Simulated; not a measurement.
MoTe2: results and run times by method

MoTe2 has 3 atoms, and is taken here as neutral and with spin multiplicity 3, which need not be its ground state. A run at the RPA@PBE/def2-TZVP level (140 basis functions) took 4.2 s, on 4 threads of an Arm Neoverse V2, building on an earlier run.

Neighbour distances: Mo–Te 2.46 Å. Single points, computed with an electronic-structure code. Settings: unrestricted; no search from other starts. Each one ran with 4 threads of an Arm Neoverse V2.

Method     Basis                      Energy (hartree)  Correlation energy (hartree)  Wall time  Notes
PBE-D4     def2-TZVP (140 functions)  −604.32029        –                             1.9 s      core potential; started from an earlier run
B97M-V     def2-TZVP (140 functions)  −604.26243        –                             11 s       core potential; started from an earlier run
r²SCAN-D4  def2-TZVP (140 functions)  −604.54193        –                             5.5 s      core potential; started from an earlier run
HF         STO-3G (81 functions)      −17030.31211      –                             6.0 s
B3LYP-D4   def2-TZVP (140 functions)  −604.49215        –                             3.5 s      core potential; started from an earlier run
HSE06-D4   def2-TZVP (140 functions)  −604.29680        –                             3.6 s      core potential; started from an earlier run
PBE0-D4    def2-TZVP (140 functions)  −604.29934        –                             4.7 s      core potential; started from an earlier run
MP2        def2-TZVP (140 functions)  −602.83455        −1.21940                      7.5 s      8 frozen orbitals; core potential; started from an earlier run
RPA@PBE    def2-TZVP (140 functions)  −603.21075        −1.71705                      4.2 s      8 frozen orbitals; core potential; started from an earlier run

No ratio to PBE-D4/def2-TZVP is drawn for the higher levels, because of a start from an earlier run. ⟨S²⟩ of the unrestricted determinant reaches 3.91, against 2.00 for a pure spin state.

The RPA@PBE/def2-TZVP run was launched with:
    dft run in.yaml --threads 4 --pin off --events-out ev --progress --plain --max-ram 3916MiB

Each time is the wall time of a single run on a shared host, where other jobs can slow it. The times of the program are those of a development build of December 2026. Results belong to these settings; their convergence is not shown here.
